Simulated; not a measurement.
How long does HSE06 take for Si22BiO48?

The system is a supercell of composition Si22BiO48 with a charge of −2 per cell. A run at the HSE06 level (71 atoms, 1×1×1 shifted k mesh) finished in 23 s, on one NVIDIA GB200 GPU and 8 threads of an Arm Neoverse V2.

Cell: 71 atoms, edges of 9.902, 9.902 and 10.886 Å, angles of 90°, 90° and 120°, 13.02 Å³ per atom. Single points with forces, populations and analysis of states, run with an electronic-structure code. Settings: a 1×1×1 shifted k mesh; spin-polarised; symmetry off. Each run used one NVIDIA GB200 GPU and 8 threads of an Arm Neoverse V2.

Method  Basis        Gap (eV)  Largest force (eV/Å)  Net moment (μB)  Wall time
r²SCAN  PAW, 500 eV  1.79      0.491                 1.00             5.3 s
HSE06   PAW, 420 eV  3.01      1.089                 1.00             23 s

No ratio is drawn from the two times, since the runs differ in settings.

The HSE06 run was launched with:
    dft run in.yaml --threads 8 --pin off --max-ram 118750MiB --runs-dir r --events-out ev --progress --plain --backend cuda --devices 0, --max-vram 170GiB

Times are wall-clock times, each measured once on a host shared with other jobs, which makes it rough. Other jobs may have used the GPU too. The times of the program are those of a development build of December 2026. With spin, its times can include a search for a lower state. Gaps lie between the cell's highest filled and lowest empty level on the k mesh. The 1×1×1 mesh is coarse, and a denser one would cost more. The results hold for the settings shown, and need not be converged.
